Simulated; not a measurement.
# The cost of calculations on BSiPH5

BSiPH5 (SMILES B[PH+]=[SiH2]) has 8 atoms, and is taken here with a charge of +1 and with spin multiplicity 1. A run at the CCSD(T)/def2-TZVP level (135 basis functions) needed 6.6 s, on 1 thread of an Intel Xeon 6975P-C (Granite Rapids). Every run below took under ten seconds.

Neighbour distances include: Si–P 2.10 Å, B–P 1.88 Å, P–H 1.41 Å, Si–H 1.48 Å. Single points, run with an electronic-structure code. Hardware for each run: 1 thread of an Intel Xeon 6975P-C (Granite Rapids).
- PBE0 (def2-TZVPD, 168 functions; also forces): 3.3 s; energy −658.10504 hartree, HOMO–LUMO gap 4.71 eV
- CCSD(T) (def2-TZVP, 135 functions; 11 frozen orbitals): 6.6 s; energy −657.40126 hartree, correlation energy −0.40463 hartree

No cost ratio is given, since the runs differ in settings.

Another geometry was used too. Neighbour distances include: Si–P 2.17 Å, B–P 1.85 Å, P–H 1.40 Å, Si–H 1.46 Å. Single point, run with an electronic-structure code. Settings: def2-SVP (75 functions); no search from other starts. r²SCAN-D4 took 0.92 s on 1 thread of an Intel Xeon 6975P-C (Granite Rapids). Result: energy −658.06491 hartree, HOMO–LUMO gap 3.16 eV.

The CCSD(T)/def2-TZVP run was launched with `dft run input.yaml --threads 1 --pin off --max-ram 2610MiB --events-out events.jsonl --progress --plain --runs-dir runs`.

Each time is the wall time of a single run on a shared host, where other jobs can slow it. The times of the program are those of a development build of December 2026. Unless noted, its times include a search for a lower state from other starts. Results belong to these settings; their convergence is not shown here.
